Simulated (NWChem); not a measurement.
# The cost of calculations on CH9GaSi2

CH9GaSi2 (SMILES [CH3][Ga]([SiH3])[SiH3]) has 13 atoms, and is taken here as neutral and with spin multiplicity 1. A run at the PBE0/def2-SVP level (127 basis functions) took 25 s in NWChem, on 1 thread of an AMD EPYC 9R45 (Zen 5). Every run below took under a minute.

Neighbour distances: Ga–Si 2.42 Å, Ga–C 1.98 Å, Si–H 1.49 Å, C–H 1.09 to 1.10 Å. Single points with forces, run with NWChem 7.3.0.

| Method | Basis | Energy (hartree) | HOMO–LUMO gap (eV) | Dipole (D) | Wall time | Hardware |
| --- | --- | --- | --- | --- | --- | --- |
| BP86 | pcseg-1 (122 functions) | −2547.43900 | 3.27 | 0.99 | 43 s | 1 thread, AMD EPYC 9R14 (Zen 4) |
| HF | def2-SVP (127 functions) | −2543.75143 | 10.10 | 1.04 | 26 s | 1 thread, AMD EPYC 9R45 (Zen 5) |
| PBE0 | def2-SVP (127 functions) | −2546.33459 | 4.97 | 1.12 | 25 s | 1 thread, AMD EPYC 9R45 (Zen 5) |

No ratio to BP86/pcseg-1 is drawn for PBE0/def2-SVP, since the runs differ in hardware and settings.

The PBE0/def2-SVP run was launched with `python run.py`.

Each time is the wall time of a single run on a shared host, where other jobs can slow it. Results belong to these settings; their convergence is not shown here.
